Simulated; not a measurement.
# CH4OSi2 at 6 levels of theory: results, times and hardware

CH4OSi2 has 8 atoms, and is taken here as neutral and with spin multiplicity 1. A run at the CCSD(T)/def2-TZVPP level (202 basis functions) finished in 65 s, on 2 threads of an Arm Neoverse V1. Every run below took under five minutes.

Neighbour distances include: Si–Si 2.36 Å, Si–C 1.84 to 1.87 Å, C–O 1.37 Å, Si–H 1.48 Å. Single points, computed with an electronic-structure code. Settings: def2-TZVPP (202 functions). Hardware for each run: 2 threads of an Arm Neoverse V1.
- PBE-D4: 2.6 s; energy −694.26475 hartree
- r²SCAN-D4: 5.5 s; energy −694.56621 hartree
- B3LYP-D4: 3.3 s; energy −694.73149 hartree
- PBE0-D4: 3.5 s; energy −694.31600 hartree, HOMO–LUMO gap 3.88 eV
- ωB97M-V: 12 s; energy −694.59781 hartree
- CCSD(T) (12 frozen orbitals): 65 s; energy −693.56701 hartree, correlation energy −0.69842 hartree

At the same numerical settings on the same kind of machine, r²SCAN-D4 took about 2.2 times as long as PBE-D4, ωB97M-V about 4.7 times and CCSD(T) about 25 times.

The CCSD(T) run was launched with `dft run in.yaml --threads 2 --pin off --events-out ev --progress --plain --max-ram 4352MiB`.

Each time is the wall time of a single run on a host shared with other jobs, which makes it rough. The program was a development build of December 2026, and later builds may differ in speed. Unless noted, its times include a search for a lower state from other starts. Results belong to these settings; their convergence is not shown here.
